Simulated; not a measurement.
# How long does HSE06 take for NbAgO3?

The system is a crystal of composition NbAgO3. A run at the HSE06 level (20 atoms, 4×4×2 k mesh) finished in 2.3 min, on one NVIDIA H100 GPU and 2 threads of an AMD EPYC 7R13 (Zen 3). Every run below took under five minutes.

Cell: 20 atoms, space group Cmcm, edges of 5.543, 5.543 and 7.884 Å, angles of 90°, 90° and 90.5°, 12.11 Å³ per atom. Single points with forces, stress and bands on a path, run with an electronic-structure code. Settings: no spin polarisation. Each one ran with one NVIDIA H100 GPU and 2 threads of an AMD EPYC 7R13 (Zen 3).

| Method | Basis | k mesh | Gap (eV) | Pressure (GPa) | Largest force (eV/Å) | Wall time |
| --- | --- | --- | --- | --- | --- | --- |
| PBE | PAW, 420 eV | 6×6×4 | 1.11 | 4.8 | 0.076 | 16 s |
| r²SCAN | PAW, 500 eV | 6×6×4 | 1.41 | 0.0 | 0.002 | 11 s |
| HSE06 | PAW, 420 eV | 4×4×2 | 2.42 | −1.9 | 0.181 | 2.3 min |
| PBE0 | PAW, 420 eV | 4×4×2 | 3.14 | −2.0 | 0.181 | 2.6 min |

No ratio to PBE is drawn for r²SCAN, HSE06 or PBE0, since the runs differ in settings.

Starting cell: 20 atoms, space group Cmcm, edges of 5.589, 5.589 and 7.951 Å, angles of 90°, 90° and 90.4°, 12.42 Å³ per atom. Relaxation of cell and atoms, run with an electronic-structure code. Settings: plane waves to 500 eV with PAW; a 4×4×4 k mesh; no spin polarisation. r²SCAN took 18 s on one NVIDIA H100 GPU and 2 threads of an AMD EPYC 7R13 (Zen 3). Result: relaxed volume 12.11 Å³/atom, gap 1.41 eV.

Times are wall-clock times, each measured once on a shared host, where other jobs can slow it. Other jobs may have used the GPU too. The program was a development build of December 2026, and later builds may differ in speed. Gaps are read on the k mesh, which can miss the band edges. Results belong to these settings; their convergence is not shown here.
